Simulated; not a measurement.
Timings for LiBPH: PBE0 and CCSD(T)

LiBPH has 4 atoms, and is taken here as neutral and with spin multiplicity 1. A run at the CCSD(T)/def2-TZVPP level (106 basis functions) finished in 2.6 s, on 1 thread of an Arm Neoverse V1. Every run below took under ten seconds.

Neighbour distances: B–P 1.69 Å, Li–P 2.30 Å, Li–B 2.41 Å, B–H 1.19 Å. Single points, run with an electronic-structure code. Each run used 1 thread of an Arm Neoverse V1.

Method   Basis                       Energy (hartree)  Correlation energy (hartree)  HOMO–LUMO gap (eV)  Dipole (D)  Wall time  Notes
PBE0     def2-TZVPD (106 functions)  −374.14283        –                             4.42                6.49        2.2 s      also forces
CCSD(T)  def2-TZVPP (106 functions)  −373.78740        −0.33069                      –                   –           2.6 s      6 frozen orbitals

No ratio is drawn from the two times, since the runs differ in settings.

The CCSD(T)/def2-TZVPP run was launched with:
    dft run input.yaml --threads 1 --pin off --max-ram 2610MiB --events-out events.jsonl --progress --plain --runs-dir runs

Times are wall-clock times, each measured once on a host shared with other jobs, which makes it rough. The times of the program are those of a development build of December 2026. Unless noted, its times include a search for a lower state from other starts. The results hold for the settings shown, and need not be converged.
